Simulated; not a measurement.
# What HF and r²SCAN cost for Si2NH2F2

Si2NH2F2 (SMILES F[Si](F)=N[SiH2]) has 7 atoms, and is taken here as neutral and with spin multiplicity 2. A run at the r²SCAN-D4/def2-SVP level (88 basis functions) needed 1.4 s, on 2 threads of an Intel Xeon 6975P-C (Granite Rapids). Every run below took under ten seconds.

Neighbour distances: Si–F 1.61 to 1.62 Å, Si–N 1.62 to 1.68 Å, Si–H 1.45 to 1.46 Å. Single points, run with an electronic-structure code. Settings: unrestricted. Hardware for each run: 2 threads of an Intel Xeon 6975P-C (Granite Rapids).
- r²SCAN-D4 (def2-SVP, 88 functions; no search from other starts): 1.4 s; energy −834.14424 hartree
- HF (STO-3G, 35 functions): 0.24 s; energy −822.13722 hartree

No ratio is drawn from the two times, since the runs differ in settings. ⟨S²⟩ of the unrestricted determinant reaches 1.23, against 0.75 for a pure spin state.

The r²SCAN-D4/def2-SVP run was launched with `dft run input.yaml --threads 2 --pin off --max-ram 4350MiB --events-out events.jsonl --progress --plain --runs-dir runs`.

Each time is the wall time of a single run on a shared host, where other jobs can slow it. The times of the program are those of a development build of December 2026. Unless noted, its times include a search for a lower state from other starts. The results hold for the settings shown, and need not be converged.
